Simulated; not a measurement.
# AsHF at 12 levels of theory: results, times and hardware

AsHF has 3 atoms, and is taken here as neutral and with spin multiplicity 4, which need not be its ground state. A run at the CCSDTQ/cc-pVDZ level (46 basis functions) needed 1.8 min, on one NVIDIA H100 GPU and 2 threads of an AMD EPYC 7R13 (Zen 3). Every run below took under five minutes.

Neighbour distances: As–F 1.80 Å, As–H 1.68 Å. Single points, computed with an electronic-structure code.

| Method | Basis | Energy (hartree) | Correlation energy (hartree) | Wall time | Hardware | Notes |
| --- | --- | --- | --- | --- | --- | --- |
| PBE | cc-pVDZ (46 functions) | −2335.73954 | – | 0.73 s | 1 thread, AMD EPYC 7R13 (Zen 3) | unrestricted |
| r²SCAN | cc-pVDZ (46 functions) | −2336.12333 | – | 1.7 s | 1 thread, AMD EPYC 7R13 (Zen 3) | unrestricted |
| HF | cc-pVDZ (46 functions) | −2334.10415 | – | 0.55 s | 1 thread, AMD EPYC 7R13 (Zen 3) | unrestricted |
| B3LYP | cc-pVDZ (46 functions) | −2336.20800 | – | 1.2 s | 1 thread, AMD EPYC 7R13 (Zen 3) | unrestricted |
| PBE0 | cc-pVDZ (46 functions) | −2335.80298 | – | 1.2 s | 1 thread, AMD EPYC 7R13 (Zen 3) | unrestricted |
| ωB97M-V | cc-pVDZ (46 functions) | −2336.01034 | – | 4.4 s | 1 thread, AMD EPYC 7R13 (Zen 3) | unrestricted |
| B2PLYP | cc-pVDZ (46 functions) | −2335.67425 | – | 1.4 s | 1 thread, AMD EPYC 7R13 (Zen 3) | 15 frozen orbitals; unrestricted |
| RPA@PBE | cc-pVDZ (46 functions) | −2334.50214 | −0.43654 | 1.1 s | 1 thread, AMD EPYC 7R13 (Zen 3) | 15 frozen orbitals; unrestricted |
| CCSD(T) | cc-pVDZ (46 functions) | −2334.38913 | −0.28498 | 1.1 s | 1 thread, AMD EPYC 7R13 (Zen 3) | 15 frozen orbitals; unrestricted |
| CCSD(T) | cc-pVTZ (87 functions) | −2334.59665 | −0.37889 | 18 s | 1 thread, AMD EPYC 7R13 (Zen 3) | 15 frozen orbitals; unrestricted; also forces |
| CCSDT(Q) | cc-pVDZ (46 functions) | −2334.39068 | −0.28652 | 11 s | 1 thread, AMD EPYC 7R13 (Zen 3) | 15 frozen orbitals; unrestricted |
| CCSDTQ | cc-pVDZ (46 functions) | −2334.39017 | −0.29611 | 1.8 min | 1 × NVIDIA H100 + 2 threads, AMD EPYC 7R13 (Zen 3) | 15 frozen orbitals; restricted open-shell |

No ratio to PBE/cc-pVDZ is drawn for the higher levels, because of different hardware or settings or searches for a lower state. CCSDT(Q)/cc-pVDZ lies 1.55 millihartree below CCSD(T)/cc-pVDZ.

Another geometry was used too. Neighbour distances: As–F 1.75 Å, As–H 1.54 Å. Single points, computed with an electronic-structure code. Settings: cc-pVDZ (46 functions); unrestricted. Each run used 1 thread of an Arm Neoverse V2.

| Method | Energy (hartree) | Correlation energy (hartree) | Wall time | Notes |
| --- | --- | --- | --- | --- |
| PBE | −2335.65460 | – | 1.4 s |  |
| MP2 | −2334.30120 | −0.29532 | 1.2 s | no frozen orbitals; density fitting |

No ratio is drawn from the two times, since the runs differ in settings.

The CCSDTQ/cc-pVDZ run was launched with `dft run in.yaml --threads 2 --pin off --events-out ev --progress --plain --max-ram 24576MiB --backend cuda --devices 0, --max-vram 18GiB`.

Each time is the wall time of a single run on a shared host, where other jobs can slow it. Other jobs may have used the GPU too. The times of the program are those of a development build of December 2026. Unless noted, its times include a search for a lower state from other starts. Results belong to these settings; their convergence is not shown here.
